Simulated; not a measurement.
# Timings for CH3BFN: PBE, CCSD(T) and more

CH3BFN has 7 atoms, and is taken here with a charge of +1 and with spin multiplicity 2. A run at the CCSD(T)/def2-TZVPP level (166 basis functions) finished in 2.5 min, on 2 threads of an Arm Neoverse V1. Every run below took under five minutes.

Neighbour distances include: C–F 1.38 Å, C–N 1.42 Å, B–N 1.35 Å, B–C 1.55 Å. Single points, run with an electronic-structure code. Settings: unrestricted. Hardware for each run: 2 threads of an Arm Neoverse V1.

| Method | Basis | Energy (hartree) | Correlation energy (hartree) | Wall time | Notes |
| --- | --- | --- | --- | --- | --- |
| PBE-D4 | def2-TZVPP (166 functions) | −218.79052 | – | 3.4 s |  |
| r²SCAN-D4 | def2-TZVPP (166 functions) | −218.92244 | – | 7.0 s |  |
| B3LYP-D4 | def2-TZVPP (166 functions) | −219.03850 | – | 4.7 s |  |
| PBE0-D4 | def2-TZVPP (166 functions) | −218.79039 | – | 4.5 s |  |
| ωB97M-V | def2-TZVPP (166 functions) | −218.95342 | – | 29 s |  |
| B2PLYP | def2-TZVPP (166 functions) | −218.86992 | – | 8.5 s | 4 frozen orbitals |
| MP2 | def2-QZVPP (318 functions) | −218.62113 | −0.73473 | 32 s | 4 frozen orbitals |
| CCSD(T) | def2-TZVPP (166 functions) | −218.60874 | −0.73226 | 2.5 min | 4 frozen orbitals |

No ratio to PBE-D4/def2-TZVPP is drawn for the higher levels, because of different settings or searches for a lower state.

The CCSD(T)/def2-TZVPP run was launched with `dft run in.yaml --threads 2 --pin off --events-out ev --progress --plain --max-ram 4352MiB`.

Times are wall-clock times, each measured once on a shared host, where other jobs can slow it. The times of the program are those of a development build of December 2026. Unless noted, its times include a search for a lower state from other starts. Results belong to these settings; their convergence is not shown here.
